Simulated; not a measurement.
# How long does CCSD(T) take for C4H5BrF2O?

C4H5BrF2O (SMILES O=C(CCBr)C(F)F) has 13 atoms, and is taken here as neutral and with spin multiplicity 1. A run at the CCSD(T)/def2-SVP level (155 basis functions) finished in 65 s, on 4 threads of an Arm Neoverse V1.

Neighbour distances include: C–Br 1.94 Å, C–F 1.35 Å, C–O 1.20 Å, C–C 1.50 to 1.53 Å. Single points, computed with an electronic-structure code. Each one ran with 4 threads of an Arm Neoverse V1.
- MP2 (def2-TZVPP, 335 functions; 16 frozen orbitals): 11 s; energy −3002.36687 hartree, correlation energy −1.65213 hartree
- CCSD(T) (def2-SVP, 155 functions; 16 frozen orbitals): 65 s; energy −3001.27663 hartree, correlation energy −1.39226 hartree

No cost ratio is given, since the runs differ in settings.

Another geometry was used too. Neighbour distances include: C–Br 1.95 Å, C–F 1.35 Å, C–O 1.20 Å, C–C 1.50 to 1.55 Å. Single point, computed with an electronic-structure code. Settings: def2-SVP (155 functions); no search from other starts. r²SCAN-D4 took 2.2 s on 4 threads of an Arm Neoverse V1. Result: energy −3003.63521 hartree.

The CCSD(T)/def2-SVP run was launched with `dft run input.yaml --threads 4 --pin off --max-ram 7830MiB --events-out events.jsonl --progress --plain --runs-dir runs`.

Times are wall-clock times, each measured once on a shared host, where other jobs can slow it. The program was a development build of December 2026, and later builds may differ in speed. Unless noted, its times include a search for a lower state from other starts. The results hold for the settings shown, and need not be converged.
